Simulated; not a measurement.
# What PBE and r²SCAN cost for YbCu

The system is a crystal of composition YbCu. A run at the r²SCAN level (2 atoms, 16×16×16 k mesh) needed 79 s, on 1 thread of an Arm Neoverse V1. Every run below took under five minutes.

Cell: 2 atoms, space group Fm-3m, edges of 4.104 Å, angles of 60°, 24.43 Å³ per atom. Single points with forces, stress, bands on a path, DOS, Bader charges, populations and fields on a grid, computed with an electronic-structure code. Settings: a 16×16×16 k mesh; no spin polarisation. Each run used 1 thread of an Arm Neoverse V1.
- PBE (plane waves to 420 eV with PAW): 37 s; no gap, pressure 0.0 GPa
- r²SCAN (plane waves to 500 eV with PAW): 79 s; no gap, pressure −1.6 GPa

No cost ratio is given, since the runs differ in settings.

The r²SCAN run was launched with `dft run input.yaml --threads 1 --pin off --max-ram 2048MiB --backend cpu --events-out ev --progress --plain --runs-dir out`.

Each time is the wall time of a single run on a host shared with other jobs, which makes it rough. The program was a development build of December 2026, and later builds may differ in speed. Results belong to these settings; their convergence is not shown here.
